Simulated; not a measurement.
# How long does MP2 take for CuSi2AsNH9?

CuSi2AsNH9 has 14 atoms, and is taken here as neutral and with spin multiplicity 3, which need not be its ground state. A run at the MP2/def2-TZVP level (252 basis functions) needed 21 s, on 4 threads of an Arm Neoverse V1, building on an earlier run. Every run below took under a minute.

Neighbour distances include: Cu–As 2.44 Å, Cu–N 1.88 Å, Si–N 1.74 Å, As–H 1.51 to 1.57 Å. Single points, computed with an electronic-structure code. Settings: unrestricted; no search from other starts. Hardware for each run: 4 threads of an Arm Neoverse V1.

| Method | Basis | Energy (hartree) | Correlation energy (hartree) | Wall time | Notes |
| --- | --- | --- | --- | --- | --- |
| PBE-D4 | def2-TZVP (252 functions) | −4514.59665 | – | 9.0 s | started from an earlier run |
| B97M-V | def2-TZVP (252 functions) | −4514.63577 | – | 40 s | started from an earlier run |
| r²SCAN-D4 | def2-TZVP (252 functions) | −4515.44704 | – | 24 s | started from an earlier run |
| HF | STO-3G (68 functions) | −4459.90506 | – | 4.6 s |  |
| CAM-B3LYP-D4 | def2-TZVP (252 functions) | −4515.75516 | – | 47 s | started from an earlier run |
| PBE0-D4 | def2-TZVP (252 functions) | −4514.71491 | – | 25 s | started from an earlier run |
| MP2 | def2-TZVP (252 functions) | −4511.79210 | −1.06580 | 21 s | 29 frozen orbitals; started from an earlier run |

No ratio to PBE-D4/def2-TZVP is drawn for the higher levels, because of a start from an earlier run. ⟨S²⟩ of the unrestricted determinant reaches 3.00, against 2.00 for a pure spin state.

The MP2/def2-TZVP run was launched with `dft run in.yaml --threads 4 --pin off --events-out ev --progress --plain --max-ram 8704MiB`.

Each time is the wall time of a single run on a host shared with other jobs, which makes it rough. The times of the program are those of a development build of December 2026. The results hold for the settings shown, and need not be converged.
